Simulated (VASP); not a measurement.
# How long does HSE06 take for Pd3BSe?

The system is a crystal of composition Pd3BSe. A run at the HSE06 level (5 atoms, 3×3×3 k mesh) needed 6.3 min in VASP, with 1 MPI rank on an Intel Xeon. Every run below took under ten minutes.

Cell: 5 atoms, space group Pm-3m, edges of 4.047 Å, angles of 90°, 13.25 Å³ per atom. Single points, computed with VASP 6.6.1. Settings: no spin polarisation. Each one ran with 1 MPI rank on an Intel Xeon.

| Method | Basis | k mesh | Gap (eV) | Pressure (GPa) | Wall time |
| --- | --- | --- | --- | --- | --- |
| PBE | PAW (B, Pd, Se), 500 eV | 8×8×8 | none | 25.7 | 34 s |
| HSE06 | PAW (B, Pd, Se), 420 eV | 3×3×3 | none | 20.8 | 6.3 min |

No cost ratio is given, since the runs differ in settings. The time of HSE06 includes a first step with PBE, which took 5.9 s.

Each step of the HSE06 run was launched with `mpirun -np 1 vasp_std > vasp.out`.

Each time is the wall time of a single run on a shared host, where other jobs can slow it. The 3×3×3 mesh is coarse, and a denser one would cost more. Results belong to these settings; their convergence is not shown here.
